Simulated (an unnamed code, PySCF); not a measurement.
The cost of calculations on C14H10

C14H10 (SMILES c1ccc2cc3ccccc3cc2c1) has 24 atoms, and is taken here as neutral and with spin multiplicity 1.

Neighbour distances: C–C 1.37 to 1.45 Å, C–H 1.09 Å. Single points, computed with the unnamed code. Settings: def2-TZVP (494 functions). Each one ran with 4 threads of an Arm Neoverse V1.

Method   Energy (hartree)  Wall time
LDA      −534.76834        7.8 s
PBE      −539.01747        14 s
r²SCAN   −539.40561        24 s
HF       −536.17138        17 s
B3LYP    −539.72119        19 s
PBE0     −539.06615        26 s
ωB97X-V  −539.55663        55 s

With matching settings and hardware, r²SCAN took about 1.8 times as long as PBE, and PBE0 about 1.9 times.

Another geometry was used too. Neighbour distances: C–C 1.37 to 1.44 Å, C–H 1.09 Å. NMR calculations, run with PySCF 2.14.0 (with in-house routines). Settings: pcSseg-2 (644 functions); density fitting. Each run used 2 threads of an Arm Neoverse V1.

Method  Mean C shielding (ppm)  Mean H shielding (ppm)  HOMO–LUMO gap (eV)
KT3     55.1                    23.45                   2.38
PBE0    46.2                    23.02                   3.84

The ωB97X-V/def2-TZVP run was launched with:
    dft run input.yaml --threads 4 --pin off --max-ram 10240MiB --backend cpu --events-out ev --progress --plain --runs-dir out

Times are wall-clock times, each measured once on a shared host, where other jobs can slow it. The unnamed code was a development build of December 2026, and later builds may differ in speed. Unless noted, its times include a search for a lower state from other starts. The results hold for the settings shown, and need not be converged.
